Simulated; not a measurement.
# How long does MP2 take for GeSe4?

GeSe4 has 5 atoms, and is taken here as neutral and with spin multiplicity 5, which need not be its ground state. A run at the MP2/def2-TZVP level (240 basis functions) took 28 s, on 4 threads of an Arm Neoverse V2, building on an earlier run. Every run below took under a minute.

Neighbour distances: Se–Se 2.24 Å, Ge–Se 2.29 to 2.55 Å. Single points, computed with an electronic-structure code. Settings: unrestricted; no search from other starts. Each one ran with 4 threads of an Arm Neoverse V2.

| Method | Basis | Energy (hartree) | Correlation energy (hartree) | Wall time | Notes |
| --- | --- | --- | --- | --- | --- |
| LDA | def2-TZVP (240 functions) | −11666.45630 | – | 3.8 s | started from an earlier run |
| PBE-D4 | def2-TZVP (240 functions) | −11681.53969 | – | 7.5 s | started from an earlier run |
| r²SCAN-D4 | def2-TZVP (240 functions) | −11683.21773 | – | 19 s | started from an earlier run |
| HF | STO-3G (90 functions) | −11546.03581 | – | 3.0 s |  |
| PBE0-D4 | def2-TZVP (240 functions) | −11681.87548 | – | 21 s | started from an earlier run |
| PBE-QIDH | def2-TZVP (240 functions) | −11680.24634 | – | 39 s | 45 frozen orbitals; started from an earlier run |
| MP2 | def2-TZVP (240 functions) | −11676.02528 | −1.23846 | 28 s | 45 frozen orbitals; started from an earlier run |

No ratio to PBE-D4/def2-TZVP is drawn for the higher levels, because of a start from an earlier run.

The MP2/def2-TZVP run was launched with `dft run in.yaml --threads 4 --pin off --events-out ev --progress --plain --max-ram 4787MiB`.

Times are wall-clock times, each measured once on a host shared with other jobs, which makes it rough. The program was a development build of December 2026, and later builds may differ in speed. The results hold for the settings shown, and need not be converged.
